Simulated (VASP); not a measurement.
# What PBE and r²SCAN cost for FeNiSO

The system is a crystal of composition FeNiSO. A run at the r²SCAN level (8 atoms, 9×9×4 k mesh) needed 17 min in VASP, with 1 MPI rank on an AMD EPYC (Zen 5).

Cell: 8 atoms, space group P4/nmm, edges of 3.760, 3.760 and 8.505 Å, angles of 90°, 15.03 Å³ per atom. Single point with forces, stress and populations, run with VASP 6.6.1. Settings: plane waves to 520 eV with PAW (Fe, Ni, O, S); a 5×5×2 shifted k mesh; noncollinear spin. PBE+SOC took 7.6 min with 1 MPI rank on an Intel Xeon. Result: pressure −1.4 GPa, largest force 1.252 eV/Å.

The forces show that the atoms are well away from equilibrium.

Another cell: 8 atoms, space group P4/nmm, edges of 3.780, 3.780 and 8.551 Å, angles of 90°, 15.27 Å³ per atom. Single point with forces, stress and fields on a grid, run with VASP 6.6.1. Settings: plane waves to 660 eV with PAW (Fe, Ni, O, S); a 9×9×4 k mesh; no spin polarisation. r²SCAN took 17 min with 1 MPI rank on an AMD EPYC (Zen 5). Result: no gap, pressure −16.0 GPa, largest force 1.486 eV/Å.

The forces show that the atoms are well away from equilibrium. The time of r²SCAN includes a first step with PBE, which took 4.9 min.

Each step of the r²SCAN run was launched with `mpirun -np 1 vasp_std > vasp.out`.

Times are wall-clock times, each measured once on a host shared with other jobs, which makes it rough. The results hold for the settings shown, and need not be converged.
